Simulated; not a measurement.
# Timings for Mg3BeS4: PBE and r²SCAN

The system is a crystal of composition Mg3BeS4. A run at the r²SCAN level (8 atoms, 6×6×6 k mesh) took 24 s, on 2 threads of an Arm Neoverse V1. Every run below took under a minute.

Cell: 8 atoms, space group I-42m, edges of 6.662 Å, angles of 131.4°, 131.4° and 71.2°, 20.36 Å³ per atom. Single points with forces, stress and bands on a path, computed with an electronic-structure code. Settings: a 6×6×6 k mesh; no spin polarisation. Each one ran with 2 threads of an Arm Neoverse V1.

| Method | Basis | Gap (eV) | Pressure (GPa) | Largest force (eV/Å) | Wall time |
| --- | --- | --- | --- | --- | --- |
| PBE | PAW, 420 eV | 3.56 | 1.0 | 0.097 | 9.5 s |
| r²SCAN | PAW, 500 eV | 3.99 | 0.0 | 0.000 | 24 s |

No cost ratio is given, since the runs differ in settings.

The r²SCAN run was launched with `dft run input.yaml --threads 2 --pin off --max-ram 3686MiB --backend cpu --events-out ev --progress --plain --runs-dir out`.

Each time is the wall time of a single run on a host shared with other jobs, which makes it rough. The program was a development build of December 2026, and later builds may differ in speed. Gaps are read on the k mesh, which can miss the band edges. The results hold for the settings shown, and need not be converged.
